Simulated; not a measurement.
Timings for C4H13AlSi: PBE, PBE0 and more

C4H13AlSi has 19 atoms, and is taken here with a charge of −1 and with spin multiplicity 2. A run at the PBE0-D4/def2-TZVPD level (351 basis functions) needed 20 s, on one NVIDIA H100 GPU and 2 threads of an AMD EPYC 7R13 (Zen 3).

Neighbour distances include: Al–Si 2.48 Å, Al–C 1.98 Å, C–C 1.54 Å, Si–H 1.51 Å. Single points, run with an electronic-structure code. Settings: def2-TZVPD (351 functions); unrestricted; no search from other starts. Each run used one NVIDIA H100 GPU and 2 threads of an AMD EPYC 7R13 (Zen 3).

Method   Energy (hartree)  Wall time  Notes
PBE-D4   −691.73092        23 s       started from an earlier run
PBE0-D4  −691.81346        20 s
ωB97X-V  −692.10143        31 s       started from an earlier run

No ratio to PBE-D4 is drawn for PBE0-D4 or ωB97X-V, because of different settings or a start from an earlier run. The highest filled level lies above zero in at least one run, where the extra charge is then held only by the finite basis. A busy host probably lengthened the runs of PBE-D4, PBE0-D4 and ωB97X-V.

The PBE0-D4 run was launched with:
    dft run in.yaml --threads 2 --pin off --events-out ev --progress --plain --max-ram 32768MiB --backend cuda --devices 0, --max-vram 18GiB

Times are wall-clock times, each measured once on a host shared with other jobs, which makes it rough. Other jobs may have used the GPU too. The times of the program are those of a development build of December 2026. The results hold for the settings shown, and need not be converged.
